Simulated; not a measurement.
# C6H5NOS: results and run times by method

C6H5NOS (SMILES C=Cc1csc(C=O)n1) has 14 atoms, and is taken here as neutral and with spin multiplicity 1. A run at the CCSD(T)/def2-SVP level (155 basis functions) finished in 2.9 min, on 2 threads of an Intel Xeon at 2.5 GHz (Skylake/Cascade Lake).

Neighbour distances include: C–S 1.72 to 1.77 Å, C–O 1.22 Å, C–N 1.31 to 1.37 Å, C–C 1.35 to 1.47 Å. Single points, computed with an electronic-structure code. Each one ran with 2 threads of an Intel Xeon at 2.5 GHz (Skylake/Cascade Lake).
- MP2 (def2-TZVPP, 360 functions; 13 frozen orbitals): 76 s; energy −758.60695 hartree, correlation energy −1.54648 hartree
- CCSD(T) (def2-SVP, 155 functions; 13 frozen orbitals): 2.9 min; energy −757.86806 hartree, correlation energy −1.35664 hartree

No cost ratio is given, since the runs differ in settings.

Another geometry was used too. Neighbour distances include: C–S 1.70 to 1.76 Å, C–O 1.20 Å, C–N 1.29 to 1.35 Å, C–C 1.33 to 1.45 Å. Single point, run with an electronic-structure code. Settings: def2-SVP (155 functions); no search from other starts. r²SCAN-D4 took 7.5 s on 2 threads of an Intel Xeon at 2.5 GHz (Skylake/Cascade Lake). Result: energy −759.16504 hartree, HOMO–LUMO gap 3.02 eV.

The CCSD(T)/def2-SVP run was launched with `dft run input.yaml --threads 2 --pin off --max-ram 5220MiB --events-out events.jsonl --progress --plain --runs-dir runs`.

Times are wall-clock times, each measured once on a host shared with other jobs, which makes it rough. The times of the program are those of a development build of December 2026. Unless noted, its times include a search for a lower state from other starts. Results belong to these settings; their convergence is not shown here.
